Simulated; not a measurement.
# CH6B2N: results and run times by method

CH6B2N (SMILES BCB=[NH2+]) has 10 atoms, and is taken here with a charge of +1 and with spin multiplicity 1. A run at the r²SCAN-D4/def2-SVP level (86 basis functions) took 0.56 s, on 2 threads of an Intel Xeon 6975P-C (Granite Rapids). Every run below took under ten seconds.

Neighbour distances include: B–N 1.32 Å, B–C 1.48 to 1.61 Å, N–H 1.02 Å, C–H 1.09 to 1.10 Å. Single points, computed with an electronic-structure code. Hardware for each run: 2 threads of an Intel Xeon 6975P-C (Granite Rapids).

| Method | Basis | Energy (hartree) | HOMO–LUMO gap (eV) | Wall time | Notes |
| --- | --- | --- | --- | --- | --- |
| r²SCAN-D4 | def2-SVP (86 functions) | −145.69388 | 5.53 | 0.56 s | no search from other starts |
| HF | STO-3G (26 functions) | −143.20206 | – | 0.08 s |  |

No cost ratio is given, since the runs differ in settings.

The r²SCAN-D4/def2-SVP run was launched with `dft run input.yaml --threads 2 --pin off --max-ram 4350MiB --events-out events.jsonl --progress --plain --runs-dir runs`.

Each time is the wall time of a single run on a host shared with other jobs, which makes it rough. The times of the program are those of a development build of December 2026. Unless noted, its times include a search for a lower state from other starts. The results hold for the settings shown, and need not be converged.
